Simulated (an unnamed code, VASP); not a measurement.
# NaP3Te2: results and run times by method

The system is a crystal of composition NaP3Te2. A relaxation of cell and atoms at the r²SCAN+rVV10 level (6 atoms, 6×6×6 k mesh) finished in 25 min in VASP, with 1 MPI rank on an AMD EPYC (Zen 5).

Starting cell: 6 atoms, space group P6/mmm, edges of 6.928, 6.928 and 3.701 Å, angles of 90°, 90° and 120°, 25.64 Å³ per atom. Relaxation of cell and atoms, computed with VASP 6.6.1. Settings: plane waves to 550 eV with PAW (Na_pv, P, Te); a 6×6×6 k mesh; no spin polarisation. r²SCAN+rVV10 took 25 min with 1 MPI rank on an AMD EPYC (Zen 5). Result: relaxed volume 26.11 Å³/atom, no gap.

The time of r²SCAN+rVV10 includes a first relaxation with PBE, which took 2.9 min.

Starting cell: 6 atoms, space group P6/mmm, edges of 7.276, 7.276 and 4.015 Å, angles of 90°, 90° and 120°, 30.68 Å³ per atom. Relaxation of cell and atoms, run with the unnamed code. Further output: fields on a grid. Settings: plane waves to 420 eV with PAW; a 6×6×6 k mesh; no spin polarisation; PBEsol. Result: relaxed volume 25.64 Å³/atom, no gap.

Each step of the r²SCAN+rVV10 run was launched with `mpirun -np 1 vasp_std > vasp.out`.

Times are wall-clock times, each measured once on a shared host, where other jobs can slow it. Results belong to these settings; their convergence is not shown here.
